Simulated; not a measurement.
# How long does CCSD(T) take for C4H14AsNSi?

C4H14AsNSi has 21 atoms, and is taken here with a charge of +1 and with spin multiplicity 2. A run at the CCSD(T)/def2-TZVPP level (441 basis functions) needed 4.0 min, on one NVIDIA H100 GPU and 4 threads of an AMD EPYC 7R13 (Zen 3).

Neighbour distances include: Si–As 2.39 Å, As–N 1.86 Å, C–As 1.97 Å, C–N 1.44 to 1.45 Å. Single points, run with an electronic-structure code. Settings: unrestricted. Hardware for each run: one NVIDIA H100 GPU and 4 threads of an AMD EPYC 7R13 (Zen 3).

| Method | Basis | Energy (hartree) | Correlation energy (hartree) | Wall time | Notes |
| --- | --- | --- | --- | --- | --- |
| PBE-D4 | def2-TZVPP (441 functions) | −2739.99935 | – | 6.5 s |  |
| r²SCAN-D4 | def2-TZVPP (441 functions) | −2740.60300 | – | 6.5 s |  |
| B3LYP-D4 | def2-TZVPP (441 functions) | −2740.86763 | – | 5.5 s |  |
| PBE0-D4 | def2-TZVPP (441 functions) | −2740.12112 | – | 4.9 s |  |
| ωB97M-V | def2-TZVPP (441 functions) | −2740.48185 | – | 10 s |  |
| B2PLYP | def2-TZVPP (441 functions) | −2740.06094 | – | 6.5 s | 19 frozen orbitals |
| MP2 | def2-QZVPP (864 functions) | −2738.71031 | −1.62134 | 22 s | 19 frozen orbitals |
| CCSD(T) | def2-TZVPP (441 functions) | −2738.43927 | −1.41464 | 4.0 min | 19 frozen orbitals |

No ratio to PBE-D4/def2-TZVPP is drawn for the higher levels, because of different settings or searches for a lower state.

The CCSD(T)/def2-TZVPP run was launched with `dft run in.yaml --threads 4 --pin off --events-out ev --progress --plain --max-ram 41984MiB --backend cuda --devices 0, --max-vram 37GiB`.

Times are wall-clock times, each measured once on a host shared with other jobs, which makes it rough. Other jobs may have used the GPU too. The program was a development build of December 2026, and later builds may differ in speed. Unless noted, its times include a search for a lower state from other starts. Results belong to these settings; their convergence is not shown here.
